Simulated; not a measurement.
# How long does HSE06 take for BeGa15N15?

The system is a supercell of composition BeGa15N15 with a charge of −1 per cell. A run at the HSE06 level (31 atoms, 1×1×1 shifted k mesh) needed 47 s, on 8 threads of an Intel Xeon 6975P-C (Granite Rapids), building on an earlier run.

Cell: 31 atoms, edges of 6.437, 6.437 and 10.487 Å, angles of 90°, 90° and 120°, 12.14 Å³ per atom. Single points with forces, computed with an electronic-structure code. Settings: a 1×1×1 shifted k mesh; spin-polarised; total moment held. Each run used 8 threads of an Intel Xeon 6975P-C (Granite Rapids).
- LDA (plane waves to 420 eV with PAW (an earlier set)): 2.9 s; gap 0.35 eV, largest force 0.342 eV/Å, net moment 1.00 μB
- PBE (plane waves to 550 eV with PAW (an earlier set)): 4.8 s; gap 0.54 eV, largest force 0.025 eV/Å, net moment 1.00 μB
- r²SCAN (plane waves to 500 eV with PAW (an earlier set)): 6.5 s; gap 0.98 eV, largest force 0.275 eV/Å, net moment 1.00 μB
- HSE06 (plane waves to 420 eV with PAW (an earlier set); started from an earlier run; also populations, field gradients and analysis of states): 47 s; gap 1.47 eV, largest force 0.343 eV/Å, net moment 1.00 μB

No ratio to PBE is drawn for r²SCAN or HSE06, since the runs differ in settings. The gap is 1.12 eV wider with HSE06 than with LDA. At one k point in this cell, the results of HSE06 may be off.

The HSE06 run was launched with `dft run input.yaml --threads 8 --pin off --max-ram 19783MiB --backend cpu --events-out ev --progress --plain --runs-dir out`.

Times are wall-clock times, each measured once on a host shared with other jobs, which makes it rough. The program was a development build of December 2026, and later builds may differ in speed. With spin, its times can include a search for a lower state. Gaps lie between the cell's highest filled and lowest empty level on the k mesh. The 1×1×1 mesh is coarse, and a denser one would cost more. Results belong to these settings; their convergence is not shown here.
